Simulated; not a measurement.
# The cost of calculations on HfS2

The system is a crystal of composition HfS2. A run at the G₀W₀@PBE level (3 atoms, 6×6×6 k mesh) finished in 7.3 min, on one NVIDIA H100 GPU and 2 threads of an AMD EPYC 7R13 (Zen 3). Every run below took under ten minutes.

Cell: 3 atoms, space group R3m, edges of 6.515 Å, angles of 31.4°, 22.17 Å³ per atom. Single points, run with an electronic-structure code. Settings: no spin polarisation.

| Method | Basis | k mesh | Gap (eV) | Pressure (GPa) | Largest force (eV/Å) | Wall time | Hardware | Notes |
| --- | --- | --- | --- | --- | --- | --- | --- | --- |
| PBE | PAW, 420 eV | 8×8×8 | 0.30 | 2.2 | 0.147 | 6.5 s | 2 threads, Arm Neoverse V1 | also forces, stress and bands on a path |
| r²SCAN | PAW, 500 eV | 6×6×6 | 0.61 | 1.0 | 0.046 | 5.4 s | 4 threads, Arm Neoverse V1 | also forces, stress and fields on a grid |
| HSE06 | PAW, 420 eV | 6×6×6 | 1.08 | 1.1 | 0.113 | 3.5 min | 2 threads, Arm Neoverse V2 | also forces, stress and bands on a path |
| PBE0 | PAW, 420 eV | 6×6×6 | 1.76 | 1.1 | 0.115 | 3.5 min | 2 threads, Arm Neoverse V2 | also forces, stress and bands on a path |
| G₀W₀@HSE06 | PAW, 420 eV | 6×6×6 | 1.50 | – | – | 6.4 min | 1 × NVIDIA H100 + 2 threads, AMD EPYC 7R13 (Zen 3) | 364 empty bands; screening to 180 eV; contour deformation |
| G₀W₀@PBE | PAW, 420 eV | 6×6×6 | 1.17 | – | – | 7.3 min | 1 × NVIDIA H100 + 2 threads, AMD EPYC 7R13 (Zen 3) | 707 empty bands; screening to 260 eV; contour deformation |
| G₀W₀@PBE0 | PAW, 420 eV | 6×6×6 | 1.69 | – | – | 5.9 min | 1 × NVIDIA H100 + 2 threads, AMD EPYC 7R13 (Zen 3) | 364 empty bands; screening to 180 eV; contour deformation |

No ratio to PBE is drawn for the higher levels, since the runs differ in hardware and settings. The 1.50 eV of G₀W₀@HSE06 is a quasiparticle gap; its starting point has 1.08 eV.

Starting cell: 3 atoms, space group R3m, edges of 6.378 Å, angles of 31.9°, 21.46 Å³ per atom. Relaxations of cell and atoms, run with an electronic-structure code. Settings: an 8×8×8 k mesh; no spin polarisation. Hardware for each run: 2 threads of an Arm Neoverse V2.

| Method | Basis | Relaxed volume (Å³/atom) | Gap (eV) | Wall time | Notes |
| --- | --- | --- | --- | --- | --- |
| PBE-D4 | PAW, 420 eV | 21.91 | 0.26 | 27 s | also fields on a grid |
| r²SCAN+rVV10 | PAW, 500 eV | 22.17 | 0.57 | 90 s |  |

No cost ratio is given, since the runs differ in settings.

The r²SCAN+rVV10 run was launched with `dft run input.yaml --threads 2 --pin off --max-ram 2211MiB --backend cpu --events-out ev --progress --plain --runs-dir out`.

Times are wall-clock times, each measured once on a host shared with other jobs, which makes it rough. Other jobs may have used the GPU too. The times of the program are those of a development build of December 2026. Gaps are read on the k mesh, which can miss the band edges. Results belong to these settings; their convergence is not shown here.
